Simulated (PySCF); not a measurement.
# How long does PBE0 take for C4H5F3O2Si?

C4H5F3O2Si (SMILES FC(F)=C(F)[SiH]1OCCO1) has 15 atoms, and is taken here as neutral and with spin multiplicity 1. An NMR calculation at the PBE0/pcSseg-1 level (202 basis functions) needed 32 s in PySCF, on 1 thread of an Arm Neoverse V1.

Neighbour distances include: Si–O 1.67 Å, Si–C 1.87 Å, C–F 1.30 to 1.34 Å, C–O 1.42 Å. NMR calculations, run with PySCF 2.14.0 (with in-house routines). Settings: pcSseg-1 (202 functions); density fitting. Hardware for each run: 1 thread of an Arm Neoverse V1.

| Method | Mean C shielding (ppm) | Mean H shielding (ppm) | HOMO–LUMO gap (eV) | Wall time | Notes |
| --- | --- | --- | --- | --- | --- |
| B97-2 | 75.6 | 27.21 | 6.57 | 30 s |  |
| PBE0 | 74.8 | 26.99 | 6.87 | 32 s | continuum solvent, benzene |

No ratio is drawn from the two times, since the runs differ in settings.

Each time is the wall time of a single run on a shared host, where other jobs can slow it. The results hold for the settings shown, and need not be converged.
